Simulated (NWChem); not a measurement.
# Timings for C4H5: HF and B3LYP

C4H5 (SMILES CC1[C]=C1) has 9 atoms, and is taken here as neutral and with spin multiplicity 2. A run at the B3LYP/6-31G* level (70 basis functions) finished in 53 s in NWChem, on 1 thread of an Intel Xeon 6975P-C (Granite Rapids). Every run below took under a minute.

Neighbour distances: C–C 1.28 to 1.58 Å, C–H 1.06 to 1.09 Å. Single points with forces, run with NWChem 7.3.0. Settings: unrestricted. Each run used 1 thread of an Intel Xeon 6975P-C (Granite Rapids).

| Method | Basis | Energy (hartree) | Dipole (D) | Wall time | Notes |
| --- | --- | --- | --- | --- | --- |
| HF | 3-21G (46 functions) | −153.33706 | 1.16 | 3.9 s |  |
| B3LYP | 6-31G* (70 functions) | −155.25660 | 1.70 | 53 s | Cartesian functions |

No ratio is drawn from the two times, since the runs differ in settings. ⟨S²⟩ of the unrestricted determinant reaches 0.99, against 0.75 for a pure spin state.

The B3LYP/6-31G* run was launched with `nwchem test.nw > test.out`.

Times are wall-clock times, each measured once on a shared host, where other jobs can slow it. Results belong to these settings; their convergence is not shown here.
